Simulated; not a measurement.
# V2O at 3 levels of theory: results, times and hardware

V2O has 3 atoms, and is taken here as neutral and with spin multiplicity 1. A run at the PBE0-D4/def2-TZVP level (121 basis functions) needed 6.0 s, on 4 threads of an Arm Neoverse V2.

Neighbour distances: V–V 2.24 Å, V–O 1.73 to 1.83 Å. Single points, computed with an electronic-structure code. Settings: def2-TZVP (121 functions). Each run used 4 threads of an Arm Neoverse V2.
- PBE-D4 (no search from other starts; started from an earlier run): 1.1 s; energy −1962.68038 hartree, HOMO–LUMO gap 0.43 eV
- r²SCAN-D4 (no search from other starts; started from an earlier run): 3.0 s; energy −1963.05619 hartree, HOMO–LUMO gap 0.68 eV
- PBE0-D4: 6.0 s; energy −1962.60159 hartree, HOMO–LUMO gap 2.20 eV

No ratio to PBE-D4 is drawn for r²SCAN-D4 or PBE0-D4, because of different settings or a start from an earlier run.

The PBE0-D4 run was launched with `dft run in.yaml --threads 4 --pin off --events-out ev --progress --plain --max-ram 3916MiB`.

Times are wall-clock times, each measured once on a host shared with other jobs, which makes it rough. The program was a development build of December 2026, and later builds may differ in speed. Unless noted, its times include a search for a lower state from other starts. Results belong to these settings; their convergence is not shown here.
